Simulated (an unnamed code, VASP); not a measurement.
# How long does r²SCAN take for CaMg?

The system is a crystal of composition CaMg. A relaxation of cell and atoms at the r²SCAN+rVV10 level (6 atoms, 4×6×6 k mesh) took 3.5 h in VASP, with 1 MPI rank on an Intel Xeon (Emerald Rapids).

Starting cell: 6 atoms, space group Cmmm, edges of 5.550, 8.479 and 8.479 Å, angles of 27.3°, 90° and 90°, 30.45 Å³ per atom. Relaxation of cell and atoms, computed with VASP 6.6.1. Settings: plane waves to 660 eV with PAW (Ca_sv, Mg); a 4×6×6 k mesh; no spin polarisation. r²SCAN+rVV10 took 3.5 h with 1 MPI rank on an Intel Xeon (Emerald Rapids). Result: relaxed volume 31.27 Å³/atom, no gap.

The time of r²SCAN+rVV10 includes a first relaxation with PBE, which took 22 min.

Starting cell: 6 atoms, space group Amm2, edges of 5.687, 8.813 and 8.813 Å, angles of 25.3°, 90° and 90°, 31.47 Å³ per atom. Relaxation of cell and atoms, run with the unnamed code. Settings: plane waves to 420 eV with PAW; a 4×6×6 k mesh; no spin polarisation; PBEsol. Result: relaxed volume 30.45 Å³/atom, no gap.

Each step of the r²SCAN+rVV10 run was launched with `mpirun -np 1 vasp_std > vasp.out`.

Times are wall-clock times, each measured once on a host shared with other jobs, which makes it rough. The unnamed code was a development build of December 2026. The results hold for the settings shown, and need not be converged.
